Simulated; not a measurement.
# C3H7BrOSi2: results and run times by method

C3H7BrOSi2 has 14 atoms, and is taken here as neutral and with spin multiplicity 1. A run at the CCSD(T)/def2-SVP level (159 basis functions) needed 44 s, on 4 threads of an Arm Neoverse V1. Every run below took under a minute.

Neighbour distances include: C–Br 1.94 Å, Si–Si 2.56 Å, Si–O 1.70 to 1.71 Å, Si–C 1.89 to 1.90 Å. Single points, computed with an electronic-structure code. Each run used 4 threads of an Arm Neoverse V1.
- MP2 (def2-TZVPP, 354 functions; 23 frozen orbitals): 12 s; energy −3344.20380 hartree, correlation energy −1.24340 hartree
- CCSD(T) (def2-SVP, 159 functions; 23 frozen orbitals): 44 s; energy −3343.30652 hartree, correlation energy −1.09784 hartree

No ratio is drawn from the two times, since the runs differ in settings.

Another geometry was used too. Neighbour distances include: C–Br 1.94 Å, Si–Si 2.60 Å, Si–O 1.66 to 1.67 Å, Si–C 1.91 Å. Single point, computed with an electronic-structure code. Settings: def2-SVP (159 functions); no search from other starts. r²SCAN-D4 took 2.6 s on 4 threads of an Arm Neoverse V1. Result: energy −3346.11670 hartree.

The CCSD(T)/def2-SVP run was launched with `dft run input.yaml --threads 4 --pin off --max-ram 7830MiB --events-out events.jsonl --progress --plain --runs-dir runs`.

Each time is the wall time of a single run on a shared host, where other jobs can slow it. The program was a development build of December 2026, and later builds may differ in speed. Unless noted, its times include a search for a lower state from other starts. Results belong to these settings; their convergence is not shown here.
